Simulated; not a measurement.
# ZnN2H3SF at 2 levels of theory: results, times and hardware

ZnN2H3SF has 8 atoms, and is taken here as neutral and with spin multiplicity 1. A run at the r²SCAN-D4/def2-SVP level (106 basis functions) finished in 2.8 s, on 2 threads of an Arm Neoverse V1. Every run below took under ten seconds.

Neighbour distances include: Zn–S 2.83 Å, Zn–N 2.35 Å, S–F 2.01 Å, N–S 1.54 to 1.61 Å. Single points, run with an electronic-structure code. Each run used 2 threads of an Arm Neoverse V1.

| Method | Basis | Energy (hartree) | Wall time | Notes |
| --- | --- | --- | --- | --- |
| r²SCAN-D4 | def2-SVP (106 functions) | −2387.92767 | 2.8 s | no search from other starts |
| HF | STO-3G (45 functions) | −2357.35192 | 2.2 s |  |

No cost ratio is given, since the runs differ in settings.

The r²SCAN-D4/def2-SVP run was launched with `dft run input.yaml --threads 2 --pin off --max-ram 4350MiB --events-out events.jsonl --progress --plain --runs-dir runs`.

Each time is the wall time of a single run on a host shared with other jobs, which makes it rough. The times of the program are those of a development build of December 2026. Unless noted, its times include a search for a lower state from other starts. The results hold for the settings shown, and need not be converged.
